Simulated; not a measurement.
# How long does r²SCAN take for Cu6I6?

The system is an interface cell of composition Cu6I6. A relaxation of the atoms and part of the cell at the r²SCAN level (12 atoms, 9×9×2 k mesh) took 5.2 min, on 4 threads of an Intel Xeon Platinum 8259CL (Cascade Lake). Every run below took under ten minutes.

Starting cell: 12 atoms, edges of 4.257, 4.257 and 20.856 Å, angles of 90°, 90° and 120°. Relaxation of the atoms and part of the cell, run with an electronic-structure code. Settings: plane waves to 500 eV with PAW (an earlier set); a 9×9×2 k mesh; no spin polarisation. r²SCAN took 5.2 min on 4 threads of an Intel Xeon Platinum 8259CL (Cascade Lake). Result: gap 1.68 eV.

Another structure of this composition, at the start: 12 atoms, edges of 4.297, 4.297 and 21.053 Å, angles of 90°, 90° and 120°. Relaxation of the atoms and part of the cell, run with an electronic-structure code. Further output: fields on a grid. Settings: plane waves to 420 eV with PAW (an earlier set); a 9×9×2 k mesh; no spin polarisation. PBE took 97 s on 4 threads of an Intel Xeon Platinum 8488C (Sapphire Rapids). Result: gap 1.11 eV.

The r²SCAN run was launched with `dft run input.yaml --threads 4 --pin off --max-ram 10240MiB --backend cpu --events-out ev --progress --plain --runs-dir out`.

Each time is the wall time of a single run on a shared host, where other jobs can slow it. The times of the program are those of a development build of December 2026. Gaps lie between the cell's highest filled and lowest empty level on the k mesh. Results belong to these settings; their convergence is not shown here.
